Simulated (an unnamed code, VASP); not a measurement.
W19Mo: PBE and r²SCAN

The system is a slab of composition W19Mo. A relaxation of the atoms at the r²SCAN+rVV10 level (20 atoms, 5×5×1 k mesh) finished in 2.8 min in the unnamed code, on 4 threads of an Intel Xeon 6975P-C (Granite Rapids).

Starting cell: 20 atoms, edges of 5.475, 5.475 and 20.941 Å, angles of 90°, 90° and 109.5°. Relaxation of the atoms, run with the unnamed code. Settings: plane waves to 500 eV with PAW (an earlier set); a 5×5×1 k mesh; no spin polarisation. r²SCAN+rVV10 took 2.8 min on 4 threads of an Intel Xeon 6975P-C (Granite Rapids). Result: no gap.

Another structure of this composition: 20 atoms, edges of 5.514, 5.514 and 21.005 Å, angles of 90°, 90° and 109.5°. Single point with forces, stress and fields on a grid, computed with VASP 6.6.1. Settings: plane waves to 400 eV with PAW (Mo_sv, W_sv); a 5×5×1 k mesh; no spin polarisation; PBE. Result: no gap, largest force 0.030 eV/Å.

The r²SCAN+rVV10 run was launched with:
    dft run input.yaml --threads 4 --pin off --max-ram 10240MiB --backend cpu --events-out ev --progress --plain --runs-dir out

Each time is the wall time of a single run on a shared host, where other jobs can slow it. The times of the unnamed code are those of a development build of December 2026. Results belong to these settings; their convergence is not shown here.
